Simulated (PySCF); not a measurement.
How long does CAM-B3LYP take for C12H12Ce?

C12H12Ce has 25 atoms, and is taken here with a charge of +3 and with spin multiplicity 1. A run at the CAM-B3LYP level (261 basis functions) finished in 32 s in PySCF, on 8 threads of an Arm Neoverse V2, building on an earlier run. Every run below took under a minute.

Neighbour distances: Ce–C 2.91 to 2.96 Å, C–C 1.42 Å, C–H 1.10 Å. Single points with forces, computed with PySCF 2.14.0. Settings: Ce lcecp-1-SVP with ECP47, C def2-SVP, H def2-SVP (261 functions); density fitting; one f electron in the core, outside the multiplicity; started from an earlier run. Each run used 8 threads of an Arm Neoverse V2.

Method     Energy (hartree)  HOMO–LUMO gap (eV)  Wall time
M06-L      −495.31759        3.66                34 s
CAM-B3LYP  −495.05578        7.14                32 s
TPSSh      −495.44510        4.12                37 s
ωB97X      −495.25343        9.10                32 s

No ratio to M06-L is drawn for CAM-B3LYP, TPSSh or ωB97X, because of a start from an earlier run.

The CAM-B3LYP run was launched with:
    OMP_NUM_THREADS=8 python run.py

Times are wall-clock times, each measured once on a host shared with other jobs, which makes it rough. The results hold for the settings shown, and need not be converged.
